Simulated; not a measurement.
C2H4FGe: results and run times by method

C2H4FGe has 8 atoms, and is taken here with a charge of +1 and with spin multiplicity 1. A run at the r²SCAN-D4/def2-SVP level (94 basis functions) took 1.6 s, on 2 threads of an Arm Neoverse V1. Every run below took under ten seconds.

Neighbour distances: Ge–F 1.74 Å, Ge–C 2.44 Å, C–C 1.35 Å, C–H 1.08 to 1.10 Å. Single points, run with an electronic-structure code. Each one ran with 2 threads of an Arm Neoverse V1.

Method     Basis                    Energy (hartree)  Wall time  Notes
r²SCAN-D4  def2-SVP (94 functions)  −2254.68375       1.6 s      no search from other starts
HF         STO-3G (37 functions)    −2226.68063       0.16 s

No ratio is drawn from the two times, since the runs differ in settings.

The r²SCAN-D4/def2-SVP run was launched with:
    dft run input.yaml --threads 2 --pin off --max-ram 4350MiB --events-out events.jsonl --progress --plain --runs-dir runs

Times are wall-clock times, each measured once on a host shared with other jobs, which makes it rough. The program was a development build of December 2026, and later builds may differ in speed. Unless noted, its times include a search for a lower state from other starts. The results hold for the settings shown, and need not be converged.
